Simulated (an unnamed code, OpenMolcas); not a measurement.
# C2H3ClO: HF and LC-ωPBE

C2H3ClO has 7 atoms, and is taken here with a charge of −1 and with spin multiplicity 2. A run at the LC-ωPBE/def2-TZVPP level (177 basis functions) took 2.5 s in the unnamed code, on 4 threads of an Arm Neoverse V1.

Neighbour distances: C–Cl 1.79 Å, C–O 1.18 Å, C–C 1.49 Å, C–H 1.09 Å. Single point with forces, computed with the unnamed code. Settings: def2-TZVPP (177 functions); unrestricted; density fitting. LC-ωPBE took 2.5 s on 4 threads of an Arm Neoverse V1. Result: energy −613.26131 hartree.

Another geometry was used too. Neighbour distances: C–Cl 1.78 Å, C–O 1.18 Å, C–C 1.49 Å, C–H 1.09 Å. Single point with forces, run with OpenMolcas 26.06. Settings: ANO-RCC-VDZ (46 functions); unrestricted; DKH1; HF. Result: energy −613.51652 hartree.

The LC-ωPBE/def2-TZVPP run was launched with `dft run in.yaml --threads 4 --pin off --events-out ev --progress --plain --max-ram 10444MiB`.

Each time is the wall time of a single run on a shared host, where other jobs can slow it. The times of the unnamed code are those of a development build of December 2026. Unless noted, its times include a search for a lower state from other starts. The results hold for the settings shown, and need not be converged.
